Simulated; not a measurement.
What PBE and CCSD(T) cost for C2H7IO2Si

C2H7IO2Si (SMILES CO[SiH](I)OC) has 13 atoms, and is taken here as neutral and with spin multiplicity 1. A run at the CCSD(T)/def2-TZVPP level (314 basis functions) took 16 s, on one NVIDIA H100 GPU and 2 threads of an AMD EPYC 7R13 (Zen 3).

Neighbour distances include: Si–I 2.46 Å, Si–O 1.62 Å, C–O 1.41 Å, Si–H 1.48 Å. Single points, computed with an electronic-structure code. Settings: core potential. Each run used one NVIDIA H100 GPU and 2 threads of an AMD EPYC 7R13 (Zen 3).

Method     Basis                       Energy (hartree)  Correlation energy (hartree)  HOMO–LUMO gap (eV)  Dipole (D)  Wall time  Notes
PBE-D4     def2-TZVPP (314 functions)  −817.86924        –                             5.78                1.01        3.6 s      also forces
r²SCAN-D4  def2-TZVPP (314 functions)  −818.26770        –                             6.44                1.06        3.1 s      also forces
PBE0-D4    def2-TZVPP (314 functions)  −817.93790        –                             7.80                –           4.8 s
ωB97M-V    def2-TZVPP (314 functions)  −818.17030        –                             11.76               1.10        8.5 s      also forces
ωB97X-V    def2-TZVPP (314 functions)  −818.16739        –                             12.13               –           6.0 s
B2PLYP     def2-TZVPP (314 functions)  −817.83888        –                             –                   –           4.6 s      13 frozen orbitals
MP2        def2-QZVPP (590 functions)  −817.06313        −1.67570                      –                   –           6.0 s      13 frozen orbitals
CCSD(T)    def2-TZVPP (314 functions)  −816.85243        −1.48713                      –                   –           16 s       13 frozen orbitals

No ratio to PBE-D4/def2-TZVPP is drawn for the higher levels, because of different settings or a GPU on a shared host.

The CCSD(T)/def2-TZVPP run was launched with:
    dft run in.yaml --threads 2 --pin off --events-out ev --progress --plain --max-ram 22528MiB --backend cuda --devices 0, --max-vram 18GiB

Each time is the wall time of a single run on a shared host, where other jobs can slow it. Other jobs may have used the GPU too. The program was a development build of December 2026, and later builds may differ in speed. Unless noted, its times include a search for a lower state from other starts. The results hold for the settings shown, and need not be converged.
